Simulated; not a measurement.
# What PBE and CCSD(T) cost for CH3FSi

CH3FSi has 6 atoms, and is taken here as neutral and with spin multiplicity 1. A run at the CCSD(T)/def2-TZVPP level (146 basis functions) needed 11 s, on 2 threads of an Arm Neoverse V2.

Neighbour distances: Si–C 1.76 Å, C–F 1.34 Å, C–H 1.10 Å. No bond of normal length joins CHFSi, H and H, which come within 0.79 Å. Single points, computed with an electronic-structure code. Settings: def2-TZVPP (146 functions). Each run used 2 threads of an Arm Neoverse V2.

| Method | Energy (hartree) | Correlation energy (hartree) | HOMO–LUMO gap (eV) | Wall time | Notes |
| --- | --- | --- | --- | --- | --- |
| PBE-D4 | −428.88761 | – | – | 1.0 s |  |
| r²SCAN-D4 | −429.08077 | – | – | 2.2 s |  |
| B3LYP-D4 | −429.20767 | – | – | 1.2 s |  |
| PBE0-D4 | −428.90901 | – | 4.82 | 1.2 s |  |
| ωB97M-V | −429.10812 | – | – | 4.1 s |  |
| CCSD(T) | −428.49010 | −0.59288 | – | 11 s | 7 frozen orbitals |

On like hardware and at like settings, r²SCAN-D4 took about 2.2 times as long as PBE-D4, ωB97M-V about 4.1 times and CCSD(T) about 11 times.

The CCSD(T) run was launched with `dft run in.yaml --threads 2 --pin off --events-out ev --progress --plain --max-ram 4352MiB`.

Times are wall-clock times, each measured once on a shared host, where other jobs can slow it. The program was a development build of December 2026, and later builds may differ in speed. Unless noted, its times include a search for a lower state from other starts. Results belong to these settings; their convergence is not shown here.
